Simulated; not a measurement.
# BSiH4Cl at 2 levels of theory: results, times and hardware

BSiH4Cl has 7 atoms, and is taken here as neutral and with spin multiplicity 1. A run at the r²SCAN-D4/def2-SVP level (70 basis functions) finished in 1.9 s, on 1 thread of an Arm Neoverse V1. Every run below took under ten seconds.

Neighbour distances: Si–Cl 2.36 Å, B–Cl 2.01 Å, B–Si 1.96 Å, B–H 1.18 Å. No bond of normal length joins BSiH2Cl, H and H, which come within 0.78 Å. Single points, run with an electronic-structure code. Each one ran with 1 thread of an Arm Neoverse V1.

| Method | Basis | Energy (hartree) | Wall time | Notes |
| --- | --- | --- | --- | --- |
| r²SCAN-D4 | def2-SVP (70 functions) | −776.53007 | 1.9 s | no search from other starts |
| HF | STO-3G (27 functions) | −766.80712 | 0.14 s |  |

No ratio is drawn from the two times, since the runs differ in settings.

The r²SCAN-D4/def2-SVP run was launched with `dft run input.yaml --threads 1 --pin off --max-ram 2610MiB --events-out events.jsonl --progress --plain --runs-dir runs`.

Each time is the wall time of a single run on a shared host, where other jobs can slow it. The times of the program are those of a development build of December 2026. Unless noted, its times include a search for a lower state from other starts. Results belong to these settings; their convergence is not shown here.
